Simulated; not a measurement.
# HfH4S2O2: results and run times by method

HfH4S2O2 has 9 atoms, and is taken here as neutral and with spin multiplicity 3, which need not be its ground state. A run at the CCSD(T)/def2-SVP level (116 basis functions) finished in 49 s, on 2 threads of an Intel Xeon 6975P-C (Granite Rapids). Every run below took under a minute.

Neighbour distances: Hf–S 2.46 to 2.77 Å, Hf–O 1.92 to 2.01 Å, S–H 1.35 Å, O–H 0.96 Å. Single points, computed with an electronic-structure code. Settings: unrestricted; core potential. Each one ran with 2 threads of an Intel Xeon 6975P-C (Granite Rapids).
- MP2 (def2-TZVPP, 258 functions; 12 frozen orbitals): 18 s; energy −995.95977 hartree, correlation energy −1.13523 hartree
- CCSD(T) (def2-SVP, 116 functions; 12 frozen orbitals): 49 s; energy −995.24981 hartree, correlation energy −0.90642 hartree

No ratio is drawn from the two times, since the runs differ in settings.

Another geometry was used too. Neighbour distances: Hf–S 2.46 Å, Hf–O 1.91 Å, S–H 1.35 Å, O–H 0.96 Å. Single point, computed with an electronic-structure code. Settings: def2-TZVPD (251 functions); unrestricted; core potential. PBE0 took 30 s on 2 threads of an Intel Xeon 6975P-C (Granite Rapids). Result: energy −996.97151 hartree.

The CCSD(T)/def2-SVP run was launched with `dft run input.yaml --threads 2 --pin off --max-ram 5220MiB --events-out events.jsonl --progress --plain --runs-dir runs`.

Times are wall-clock times, each measured once on a host shared with other jobs, which makes it rough. The program was a development build of December 2026, and later builds may differ in speed. Unless noted, its times include a search for a lower state from other starts. The results hold for the settings shown, and need not be converged.
